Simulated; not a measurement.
# CH8BP: results and run times by method

CH8BP has 11 atoms, and is taken here as neutral and with spin multiplicity 1. A geometry optimisation at the B3LYP/6-31G* level (65 basis functions) took 23 s, on 1 thread of an Intel Xeon 6975P-C (Granite Rapids).

Neighbour distances at the start: B–P 1.91 Å, P–H 1.42 Å, C–H 1.09 to 1.10 Å, B–H 1.19 Å. No bond of normal length joins BPH4 and CH4, which come within 2.12 Å. Geometry optimisation, run with an electronic-structure code. Settings: 6-31G* (65 functions). B3LYP took 23 s on 1 thread of an Intel Xeon 6975P-C (Granite Rapids). Result: energy −409.10044 hartree, dipole 0.86 D.

Neighbour distances at the start: B–P 1.90 Å, P–H 1.42 Å, C–H 1.10 to 1.11 Å, B–H 1.20 Å. No bond of normal length joins BPH4 and CH4, which come within 2.28 Å. Geometry optimisation, computed with an electronic-structure code. Settings: def2-SVP (86 functions). r²SCAN-D4 took 22 s on 2 threads of an Arm Neoverse V1. Result: energy −408.85322 hartree, dipole 0.89 D.

The B3LYP/6-31G* run was launched with `dft run input.yaml --threads 1 --pin off --max-ram 2048MiB --backend cpu --events-out ev --progress --plain --runs-dir out`.

Each time is the wall time of a single run on a host shared with other jobs, which makes it rough. The times of the program are those of a development build of December 2026. Unless noted, its times include a search for a lower state from other starts. The results hold for the settings shown, and need not be converged.
